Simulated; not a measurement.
What PBE and CCSD(T) cost for SiH3SO

SiH3SO has 6 atoms, and is taken here with a charge of −1 and with spin multiplicity 1. A run at the CCSD(T)/def2-TZVPPD level (190 basis functions) took 48 s, on 2 threads of an Arm Neoverse V2.

Neighbour distances: S–O 1.81 Å, Si–O 1.85 Å, Si–H 1.52 to 1.53 Å, O–H 0.96 Å. Single points, computed with an electronic-structure code. Settings: def2-TZVPPD (190 functions). Each run used 2 threads of an Arm Neoverse V2.

Method     Energy (hartree)  Correlation energy (hartree)  HOMO–LUMO gap (eV)  Wall time  Notes
PBE-D4     −764.35404        –                             –                   2.3 s
r²SCAN-D4  −764.65283        –                             –                   4.7 s
B3LYP-D4   −764.80395        –                             –                   3.7 s
PBE0-D4    −764.40672        –                             3.85                3.4 s
ωB97M-V    −764.68319        –                             –                   11 s
CCSD(T)    −763.70367        −0.61599                      –                   48 s       11 frozen orbitals

On like hardware and at like settings, r²SCAN-D4 took about 2.1 times as long as PBE-D4, ωB97M-V about 4.9 times and CCSD(T) about 21 times.

The CCSD(T) run was launched with:
    dft run in.yaml --threads 2 --pin off --events-out ev --progress --plain --max-ram 4352MiB

Times are wall-clock times, each measured once on a host shared with other jobs, which makes it rough. The times of the program are those of a development build of December 2026. Unless noted, its times include a search for a lower state from other starts. Results belong to these settings; their convergence is not shown here.
